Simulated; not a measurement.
# What HF and r²SCAN cost for C3H5FGeN2

C3H5FGeN2 (SMILES Fc1c[c]([GeH3])n[nH]1) has 12 atoms, and is taken here as neutral and with spin multiplicity 1. A run at the r²SCAN-D4/def2-SVP level (141 basis functions) took 8.8 s, on 2 threads of an Intel Xeon at 2.5 GHz (Skylake/Cascade Lake). Every run below took under ten seconds.

Neighbour distances include: Ge–C 1.93 Å, C–F 1.33 Å, N–N 1.33 Å, C–N 1.32 to 1.35 Å. Single points, computed with an electronic-structure code. Each run used 2 threads of an Intel Xeon at 2.5 GHz (Skylake/Cascade Lake).

| Method | Basis | Energy (hartree) | HOMO–LUMO gap (eV) | Wall time | Notes |
| --- | --- | --- | --- | --- | --- |
| r²SCAN-D4 | def2-SVP (141 functions) | −2402.95532 | 5.84 | 8.8 s | no search from other starts |
| HF | STO-3G (53 functions) | −2372.38374 | – | 2.3 s |  |

No ratio is drawn from the two times, since the runs differ in settings.

The r²SCAN-D4/def2-SVP run was launched with `dft run input.yaml --threads 2 --pin off --max-ram 5220MiB --events-out events.jsonl --progress --plain --runs-dir runs`.

Times are wall-clock times, each measured once on a host shared with other jobs, which makes it rough. The program was a development build of December 2026, and later builds may differ in speed. Unless noted, its times include a search for a lower state from other starts. The results hold for the settings shown, and need not be converged.
